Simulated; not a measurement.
Ta2WOs at 2 levels of theory: results, times and hardware

The system is a crystal of composition Ta2WOs. A relaxation of cell and atoms at the r²SCAN level (4 atoms, 12×12×12 k mesh) needed 90 s, on 1 thread of an Arm Neoverse V1.

Starting cell: 4 atoms, space group Fm-3m, edges of 4.525 Å, angles of 60°, 16.38 Å³ per atom. Relaxations of cell and atoms, run with an electronic-structure code. Settings: a 12×12×12 k mesh; no spin polarisation.

Method  Basis        Relaxed volume (Å³/atom)  Gap (eV)  Wall time  Hardware
PBE     PAW, 420 eV  16.55                     none      34 s       1 thread, Intel Xeon 6975P-C (Granite Rapids)
r²SCAN  PAW, 500 eV  16.31                     none      90 s       1 thread, Arm Neoverse V1

No ratio is drawn from the two times, since the runs differ in hardware and settings.

The r²SCAN run was launched with:
    dft run input.yaml --threads 1 --pin off --max-ram 2560MiB --backend cpu --events-out ev --progress --plain --runs-dir out

Each time is the wall time of a single run on a shared host, where other jobs can slow it. The times of the program are those of a development build of December 2026. The results hold for the settings shown, and need not be converged.
